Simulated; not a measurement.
Timings for AlBHCl: PBE, CCSDT(Q) and more

AlBHCl has 4 atoms, and is taken here as neutral and with spin multiplicity 3, which need not be its ground state. A run at the CCSDT(Q)/cc-pVDZ level (55 basis functions) needed 2.2 min, on 1 thread of an Arm Neoverse N1.

Neighbour distances: B–Cl 1.78 Å, Al–B 2.21 Å, B–H 1.20 Å. Single points, run with an electronic-structure code. Each one ran with 1 thread of an Arm Neoverse N1.

Method            Basis                   Energy (hartree)  Correlation energy (hartree)  Dipole (D)  Wall time  Notes
BLYP              cc-pVDZ (55 functions)  −728.00288        –                             –           5.0 s      unrestricted
PBE               cc-pVDZ (55 functions)  −727.65425        –                             –           6.5 s      unrestricted
B97M-V            cc-pVDZ (55 functions)  −727.85309        –                             –           29 s       unrestricted
r²SCAN            cc-pVDZ (55 functions)  −727.94566        –                             1.96        17 s       unrestricted; also forces
HF                cc-pVDZ (55 functions)  −726.63564        –                             –           3.3 s      unrestricted
B3LYP             cc-pVDZ (55 functions)  −728.05458        –                             –           4.9 s      unrestricted
PBE0              cc-pVDZ (55 functions)  −727.71911        –                             2.02        6.0 s      unrestricted; also forces
ωB97M-V           cc-pVDZ (55 functions)  −727.96045        –                             2.31        24 s       unrestricted; also forces
B2PLYP            cc-pVDZ (55 functions)  −727.71783        –                             –           7.0 s      11 frozen orbitals; unrestricted
RPA@PBE           cc-pVDZ (55 functions)  −727.07232        −0.46203                      –           11 s       11 frozen orbitals; unrestricted
SC-NEVPT2(10,10)  cc-pVDZ (55 functions)  −726.89200        –                             –           53 s       frozen core; restricted open-shell
BCCD              6-31G* (55 functions)   −726.86693        −0.27104                      –           9.0 s      11 frozen orbitals; unrestricted; no search from other starts
CCSDT(Q)          cc-pVDZ (55 functions)  −726.93660        −0.30095                      –           2.2 min    11 frozen orbitals; unrestricted

No ratio to PBE/cc-pVDZ is drawn for the higher levels, because of different settings or searches for a lower state. The T1 diagnostic reaches 0.070, so coupled cluster is less dependable here than usual.

The CCSDT(Q)/cc-pVDZ run was launched with:
    dft run in.yaml --threads 1 --pin off --events-out ev --progress --plain --max-ram 2393MiB

Times are wall-clock times, each measured once on a host shared with other jobs, which makes it rough. The program was a development build of December 2026, and later builds may differ in speed. Unless noted, its times include a search for a lower state from other starts. The results hold for the settings shown, and need not be converged.
